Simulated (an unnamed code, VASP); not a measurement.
# K2PtH6: PBEsol and r²SCAN

The system is a crystal of composition K2PtH6. A relaxation of cell and atoms at the r²SCAN+rVV10 level (9 atoms, 4×4×6 k mesh) finished in 66 min in VASP, with 1 MPI rank on an Intel Xeon (Emerald Rapids).

Starting cell: 9 atoms, space group Cmmm, edges of 5.562, 5.562 and 4.881 Å, angles of 90°, 90° and 86°, 16.74 Å³ per atom. Relaxation of cell and atoms, run with VASP 6.6.1. Settings: plane waves to 550 eV with PAW (H, K_sv, Pt); a 4×4×6 k mesh; no spin polarisation. r²SCAN+rVV10 took 66 min with 1 MPI rank on an Intel Xeon (Emerald Rapids). Result: relaxed volume 16.68 Å³/atom, gap 2.33 eV.

The time of r²SCAN+rVV10 includes a first relaxation with PBE, which took 11 min.

Starting cell: 9 atoms, space group C222, edges of 4.817, 4.817 and 6.663 Å, angles of 90°, 90° and 120°, 14.87 Å³ per atom. Relaxation of cell and atoms, computed with the unnamed code. Further output: fields on a grid. Settings: plane waves to 420 eV with PAW; a 6×6×4 k mesh; no spin polarisation; PBEsol. Result: relaxed volume 16.74 Å³/atom, gap 1.97 eV.

Each step of the r²SCAN+rVV10 run was launched with `mpirun -np 1 vasp_std > vasp.out`.

Each time is the wall time of a single run on a shared host, where other jobs can slow it. The unnamed code was a development build of December 2026. Gaps are read on the k mesh, which can miss the band edges. Results belong to these settings; their convergence is not shown here.
